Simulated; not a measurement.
The cost of calculations on CH4NNa

CH4NNa has 7 atoms, and is taken here as neutral and with spin multiplicity 1. A geometry optimisation at the PBE0-D4/def2-TZVP level (118 basis functions) took 46 s, on 2 threads of an Arm Neoverse V2. Every run below took under a minute.

Neighbour distances at the start include: Na–N 2.45 Å, C–N 1.28 Å, Na–H 1.94 Å, N–H 1.04 Å. Geometry optimisation, computed with an electronic-structure code. Settings: def2-TZVP (118 functions). PBE0-D4 took 46 s on 2 threads of an Arm Neoverse V2. Result: energy −257.31708 hartree, dipole 6.47 D.

Neighbour distances at the start include: Na–N 2.09 Å, C–N 1.44 Å, Na–H 1.97 Å, N–H 1.01 Å. Geometry optimisation, run with an electronic-structure code. Settings: def2-SVP (63 functions). PBE-D4 took 51 s on 2 threads of an Arm Neoverse V2. Result: energy −257.12960 hartree, dipole 6.37 D.

The PBE0-D4/def2-TZVP run was launched with:
    dft run in.yaml --threads 2 --pin off --events-out ev --progress --plain --max-ram 4352MiB

Times are wall-clock times, each measured once on a host shared with other jobs, which makes it rough. The program was a development build of December 2026, and later builds may differ in speed. Unless noted, its times include a search for a lower state from other starts. The results hold for the settings shown, and need not be converged.
